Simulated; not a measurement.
# The cost of calculations on Tl3ICl2

The system is a crystal of composition Tl3ICl2. A run at the r²SCAN level (6 atoms, 6×6×4 k mesh) finished in 67 s, on 1 thread of an Intel Xeon at 2.5 GHz (Skylake/Cascade Lake). Every run below took under ten minutes.

Cell: 6 atoms, space group P3m1, edges of 4.612, 4.612 and 12.354 Å, angles of 90°, 90° and 120°, 37.93 Å³ per atom. Single points with forces and stress, computed with an electronic-structure code. Settings: a 6×6×4 k mesh; no spin polarisation. Each run used 1 thread of an Intel Xeon at 2.5 GHz (Skylake/Cascade Lake).

| Method | Basis | Gap (eV) | Pressure (GPa) | Largest force (eV/Å) | Wall time | Notes |
| --- | --- | --- | --- | --- | --- | --- |
| PBE | PAW, 420 eV | 2.12 | 0.0 | 0.006 | 4.9 min | also bands on a path, DOS, Bader charges, populations and fields on a grid |
| r²SCAN | PAW, 500 eV | 2.50 | −0.7 | 0.044 | 67 s |  |

No cost ratio is given, since the runs differ in settings.

The r²SCAN run was launched with `dft run input.yaml --threads 1 --pin off --max-ram 2560MiB --backend cpu --events-out ev --progress --plain --runs-dir out`.

Times are wall-clock times, each measured once on a shared host, where other jobs can slow it. The times of the program are those of a development build of December 2026. Gaps are read on the k mesh, which can miss the band edges. Results belong to these settings; their convergence is not shown here.
